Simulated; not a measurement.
C3H8Si at 2 levels of theory: results, times and hardware

C3H8Si (SMILES CC(C)=[SiH2]) has 12 atoms, and is taken here as neutral and with spin multiplicity 1. A run at the r²SCAN-D4/def2-SVP level (100 basis functions) finished in 3.9 s, on 2 threads of an AMD EPYC (Zen 3). Every run below took under ten seconds.

Neighbour distances: Si–C 1.76 Å, C–C 1.51 Å, Si–H 1.45 Å, C–H 1.09 Å. Single points, computed with an electronic-structure code. Hardware for each run: 2 threads of an AMD EPYC (Zen 3).

Method     Basis                     Energy (hartree)  Wall time  Notes
r²SCAN-D4  def2-SVP (100 functions)  −408.28471        3.9 s      no search from other starts
HF         STO-3G (32 functions)     −402.37875        0.68 s

No cost ratio is given, since the runs differ in settings.

The r²SCAN-D4/def2-SVP run was launched with:
    dft run input.yaml --threads 2 --pin off --max-ram 4350MiB --events-out events.jsonl --progress --plain --runs-dir runs

Times are wall-clock times, each measured once on a host shared with other jobs, which makes it rough. The program was a development build of December 2026, and later builds may differ in speed. Unless noted, its times include a search for a lower state from other starts. Results belong to these settings; their convergence is not shown here.
